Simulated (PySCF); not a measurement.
# Timings for C7H11OP: KT3 and PBE0

C7H11OP (SMILES C=CP1(=O)C=C(C)CC1) has 20 atoms, and is taken here as neutral and with spin multiplicity 1. An NMR calculation at the PBE0/pcSseg-1 level (215 basis functions) needed 34 s in PySCF, on 1 thread of an Arm Neoverse V2. Every run below took under a minute.

Neighbour distances: P–O 1.50 Å, C–P 1.80 to 1.84 Å, C–C 1.33 to 1.53 Å, C–H 1.09 to 1.11 Å. NMR calculations, run with PySCF 2.14.0 (with in-house routines). Settings: pcSseg-1 (215 functions); density fitting. Each run used 1 thread of an Arm Neoverse V2.

| Method | Mean C shielding (ppm) | Mean H shielding (ppm) | HOMO–LUMO gap (eV) | Wall time | Notes |
| --- | --- | --- | --- | --- | --- |
| KT3 | 93.6 | 27.87 | 4.30 | 50 s |  |
| PBE0 | 88.2 | 27.61 | 6.67 | 34 s | continuum solvent, chloroform |

No cost ratio is given, since the runs differ in settings.

Times are wall-clock times, each measured once on a shared host, where other jobs can slow it. Results belong to these settings; their convergence is not shown here.
